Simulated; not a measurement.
What PBE and r²SCAN cost for LiNiH3

The system is a crystal of composition LiNiH3. A run at the r²SCAN level (5 atoms, 12×12×12 k mesh) finished in 63 s, on 1 thread of an Arm Neoverse V1. Every run below took under five minutes.

Cell: 5 atoms, space group Pm-3m, edges of 3.247 Å, angles of 90°, 6.84 Å³ per atom. Single points with forces, stress, bands on a path, DOS, Bader charges and populations, run with an electronic-structure code. Settings: a 12×12×12 k mesh; no spin polarisation. Each one ran with 1 thread of an Arm Neoverse V1.

Method  Basis        Gap (eV)  Pressure (GPa)  Wall time  Notes
PBE     PAW, 420 eV  none      0.0             52 s       also fields on a grid
PBEsol  PAW, 420 eV  none      −3.1            53 s
r²SCAN  PAW, 500 eV  none      −2.5            63 s       also fields on a grid

No ratio to PBE is drawn for r²SCAN, since the runs differ in settings.

The r²SCAN run was launched with:
    dft run input.yaml --threads 1 --pin off --max-ram 2560MiB --backend cpu --events-out ev --progress --plain --runs-dir out

Times are wall-clock times, each measured once on a shared host, where other jobs can slow it. The times of the program are those of a development build of December 2026. The results hold for the settings shown, and need not be converged.
